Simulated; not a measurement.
# The cost of calculations on Ge62As

The system is a supercell of composition Ge62As with a charge of +1 per cell. A run at the HSE06 level (63 atoms, 1×1×1 shifted k mesh) finished in 77 s, on one NVIDIA H100 GPU and 4 threads of an AMD EPYC 7R13 (Zen 3).

Cell: 63 atoms, edges of 11.351 Å, angles of 90°, 23.22 Å³ per atom. Single points with forces and populations, computed with an electronic-structure code. Settings: no spin polarisation.

| Method | Basis | k mesh | Gap (eV) | Largest force (eV/Å) | Wall time | Hardware | Notes |
| --- | --- | --- | --- | --- | --- | --- | --- |
| PBE | PAW, 420 eV | 1×1×1 shifted | 0.55 | 0.072 | 22 s | 1 × NVIDIA H100 + 2 threads, AMD EPYC 7R13 (Zen 3) | symmetry off; also analysis of states |
| PBEsol | PAW, 420 eV | 2×2×2 shifted | 0.38 | 0.228 | 5.6 s | 1 × NVIDIA H100 + 2 threads, AMD EPYC 7R13 (Zen 3) |  |
| r²SCAN | PAW, 500 eV | 1×1×1 shifted | 0.60 | 0.175 | 34 s | 1 × NVIDIA H100 + 2 threads, AMD EPYC 7R13 (Zen 3) | symmetry off; also analysis of states |
| HSE06 | PAW, 420 eV | 1×1×1 shifted | – | 0.162 | 77 s | 1 × NVIDIA H100 + 4 threads, AMD EPYC 7R13 (Zen 3) | symmetry off; also fields on a grid and analysis of states |

No ratio to PBE is drawn for r²SCAN or HSE06, since the runs differ in hardware or settings. At one k point in this cell, the results of HSE06 may be off.

The HSE06 run was launched with `dft run in.yaml --threads 4 --pin off --max-ram 38950MiB --runs-dir r --events-out ev --progress --plain --backend cuda --devices 0, --max-vram 37GiB`.

Times are wall-clock times, each measured once on a host shared with other jobs, which makes it rough. Other jobs may have used the GPU too. The times of the program are those of a development build of December 2026. Gaps lie between the cell's highest filled and lowest empty level on the k mesh. Results belong to these settings; their convergence is not shown here.
